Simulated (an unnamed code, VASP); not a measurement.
What PBE and r²SCAN cost for SrAsO3

The system is a crystal of composition SrAsO3. A relaxation of cell and atoms at the r²SCAN level (5 atoms, 11×11×11 k mesh) finished in 14 min in VASP, with 1 MPI rank on an AMD EPYC (Zen 5).

Starting cell: 5 atoms, space group Pm-3m, edges of 3.970 Å, angles of 90°, 12.51 Å³ per atom. Relaxation of cell and atoms, computed with VASP 6.6.1. Settings: plane waves to 660 eV with PAW (As, O, Sr_sv); an 11×11×11 k mesh; no spin polarisation. r²SCAN took 14 min with 1 MPI rank on an AMD EPYC (Zen 5). Result: relaxed volume 12.13 Å³/atom, no gap.

The time of r²SCAN includes a first relaxation with PBE, which took 1.8 min.

Another cell: 5 atoms, space group Pm-3m, edges of 3.975 Å, angles of 90°, 12.56 Å³ per atom. Single point with forces, stress and fields on a grid, computed with the unnamed code. Settings: plane waves to 420 eV with PAW; a 7×7×7 k mesh; no spin polarisation; PBE. Result: no gap, pressure −0.3 GPa.

Each step of the r²SCAN run was launched with:
    mpirun -np 1 vasp_std > vasp.out

Times are wall-clock times, each measured once on a host shared with other jobs, which makes it rough. The unnamed code was a development build of December 2026. Results belong to these settings; their convergence is not shown here.
